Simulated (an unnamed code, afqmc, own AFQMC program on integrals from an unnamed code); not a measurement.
How long does CCSDT(Q) take for Ga2S?

Ga2S has 3 atoms, and is taken here as neutral and with spin multiplicity 1. A run at the CCSDT(Q)/cc-pVDZ level (72 basis functions) took 13 s in the unnamed code, on 1 thread of an Arm Neoverse V1.

Neighbour distances: Ga–S 2.26 to 2.27 Å. The geometry need not be a minimum. Single points, run with the unnamed code. Settings: cc-pVDZ (72 functions). Each run used 1 thread of an Arm Neoverse V1.

Method          Energy (hartree)  Correlation energy (hartree)  HOMO–LUMO gap (eV)  Dipole (D)  Wall time  Notes
BLYP            −4248.07464       –                             –                   –           2.4 s
PBE             −4247.16955       –                             2.90                –           2.4 s
r²SCAN          −4247.85804       –                             –                   0.21        6.5 s      also forces
HF              −4244.04968       –                             –                   –           4.3 s      unrestricted
B3LYP           −4248.04006       –                             –                   –           3.5 s
PBE0            −4247.27232       –                             4.42                0.23        4.9 s      also forces
ωB97M-V         −4247.69746       –                             7.99                0.24        19 s       also forces
B2PLYP          −4246.95035       –                             –                   –           5.5 s      33 frozen orbitals
MP2             −4244.26523       −0.21554                      –                   –           7.0 s      33 frozen orbitals; unrestricted
RPA@PBE         −4244.38846       −0.38660                      –                   –           3.6 s      33 frozen orbitals
SC-NEVPT2(2,5)  −4244.26964       –                             –                   –           65 s       frozen core
CCSD(T)         −4244.30545       −0.25577                      –                   –           5.5 s      33 frozen orbitals; also forces
BCCD(T)         −4244.30560       −0.25592                      –                   –           2.7 s      33 frozen orbitals
CCSDT(Q)        −4244.30734       −0.25765                      –                   –           13 s       33 frozen orbitals

On like hardware and at like settings, SC-NEVPT2(2,5) took about 27 times as long as PBE, BCCD(T) about 1.1 times and CCSDT(Q) about 5.2 times. No ratio to PBE is drawn for some of the others, since the runs differ in settings. CCSDT(Q) lies 1.89 millihartree below CCSD(T).

Another geometry was used too. Neighbour distances: Ga–S 2.26 Å. Single point, run with afqmc (an in-house AFQMC program). Settings: cc-pVDZ (72 functions); 12 correlated electrons; integrals made beforehand. AFQMC/HF (phaseless, with the HF trial state; statistical error 2.18 millihartree) result: energy −4244.31728 hartree.

The CCSDT(Q) run was launched with:
    dft run in.yaml --threads 1 --pin off --events-out ev --progress --plain --max-ram 2393MiB

Each time is the wall time of a single run on a host shared with other jobs, which makes it rough. The times of the unnamed code are those of a development build of December 2026. Unless noted, its times include a search for a lower state from other starts. The results hold for the settings shown, and need not be converged.
